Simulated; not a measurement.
# How long does PBE0 take for In12Sb12H32?

In12Sb12H32 has 56 atoms, and is taken here with a charge of −1 and with spin multiplicity 2. A run at the PBE0-D4/def2-TZVP level (1392 basis functions) needed 68 s, on one NVIDIA H100 GPU and 11 threads of an AMD EPYC 7R13 (Zen 3). Every run below took under five minutes.

Neighbour distances: In–Sb 2.79 to 2.94 Å, Sb–H 1.70 to 1.71 Å, In–H 1.72 to 1.74 Å. Single points, run with an electronic-structure code. Settings: def2-TZVP (1392 functions); unrestricted; no search from other starts; density fitting; core potential. Each one ran with one NVIDIA H100 GPU and 11 threads of an AMD EPYC 7R13 (Zen 3).
- PBE-D4 (started from an earlier run): 18 s; energy −5184.51544 hartree
- PBE0-D4: 68 s; energy −5184.68413 hartree

No cost ratio is given, since the runs differ in settings.

The PBE0-D4 run was launched with `dft run in.yaml --threads 11 --pin off --events-out ev --progress --plain --max-ram 110592MiB --backend cuda --devices 0, --max-vram 75GiB`.

Times are wall-clock times, each measured once on a shared host, where other jobs can slow it. The times of the program are those of a development build of December 2026. The results hold for the settings shown, and need not be converged.
